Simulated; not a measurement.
# How long does CCSD(T) take for C4HClF3NS?

C4HClF3NS (SMILES FC(F)(F)c1csc(Cl)n1) has 11 atoms, and is taken here as neutral and with spin multiplicity 1. A run at the CCSD(T)/def2-SVP level (153 basis functions) took 3.1 min, on 2 threads of an Intel Xeon at 2.5 GHz (Skylake/Cascade Lake). Every run below took under five minutes.

Neighbour distances include: C–Cl 1.72 Å, C–S 1.73 to 1.77 Å, C–F 1.35 to 1.36 Å, C–N 1.30 to 1.37 Å. Single points, computed with an electronic-structure code. Each one ran with 2 threads of an Intel Xeon at 2.5 GHz (Skylake/Cascade Lake).

| Method | Basis | Energy (hartree) | Correlation energy (hartree) | HOMO–LUMO gap (eV) | Dipole (D) | Wall time | Notes |
| --- | --- | --- | --- | --- | --- | --- | --- |
| PBE0 | def2-SVPD (231 functions) | −1364.28378 | – | 6.01 | 3.39 | 32 s | also forces |
| MP2 | def2-TZVPP (346 functions) | −1363.98677 | −1.92181 | – | – | 64 s | 18 frozen orbitals |
| CCSD(T) | def2-SVP (153 functions) | −1362.73180 | −1.57684 | – | – | 3.1 min | 18 frozen orbitals |

No ratio to PBE0/def2-SVPD is drawn for MP2/def2-TZVPP or CCSD(T)/def2-SVP, since the runs differ in settings.

Another geometry was used too. Neighbour distances include: C–Cl 1.68 Å, C–S 1.71 to 1.76 Å, C–F 1.34 Å, C–N 1.28 to 1.35 Å. Single point, computed with an electronic-structure code. Settings: def2-SVP (153 functions); no search from other starts. r²SCAN-D4 took 7.5 s on 2 threads of an Intel Xeon at 2.5 GHz (Skylake/Cascade Lake). Result: energy −1364.75927 hartree, HOMO–LUMO gap 4.55 eV.

The CCSD(T)/def2-SVP run was launched with `dft run input.yaml --threads 2 --pin off --max-ram 5220MiB --events-out events.jsonl --progress --plain --runs-dir runs`.

Times are wall-clock times, each measured once on a host shared with other jobs, which makes it rough. The program was a development build of December 2026, and later builds may differ in speed. Unless noted, its times include a search for a lower state from other starts. Results belong to these settings; their convergence is not shown here.
